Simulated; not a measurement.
# How long does CCSD(T) take for SnPHO?

SnPHO (SMILES [O]1[PH]#[Sn]1) has 4 atoms, and is taken here as neutral and with spin multiplicity 1. A run at the CCSD(T)/def2-TZVPP level (137 basis functions) needed 1.7 min, on 1 thread of an AMD EPYC (Zen 3). Every run below took under five minutes.

Neighbour distances: Sn–P 2.55 Å, Sn–O 2.06 Å, P–O 1.72 Å, P–H 1.45 Å. Single points, run with an electronic-structure code. Settings: core potential. Each run used 1 thread of an AMD EPYC (Zen 3).
- PBE0 (def2-TZVPD, 148 functions; also forces): 17 s; energy −631.32906 hartree, HOMO–LUMO gap 3.04 eV, dipole 3.50 D
- CCSD(T) (def2-TZVPP, 137 functions; 10 frozen orbitals): 1.7 min; energy −630.30077 hartree, correlation energy −0.72930 hartree

No ratio is drawn from the two times, since the runs differ in settings.

Another geometry was used too. Neighbour distances: Sn–P 2.44 Å, Sn–O 2.09 Å, P–O 1.67 Å, P–H 1.43 Å. Single point, computed with an electronic-structure code. Settings: def2-SVP (63 functions); no search from other starts; core potential. r²SCAN-D4 took 6.0 s on 1 thread of an AMD EPYC (Zen 3). Result: energy −631.32133 hartree.

A busy host probably lengthened the run of r²SCAN-D4.

The CCSD(T)/def2-TZVPP run was launched with `dft run input.yaml --threads 1 --pin off --max-ram 2610MiB --events-out events.jsonl --progress --plain --runs-dir runs`.

Times are wall-clock times, each measured once on a host shared with other jobs, which makes it rough. The program was a development build of December 2026, and later builds may differ in speed. Unless noted, its times include a search for a lower state from other starts. Results belong to these settings; their convergence is not shown here.
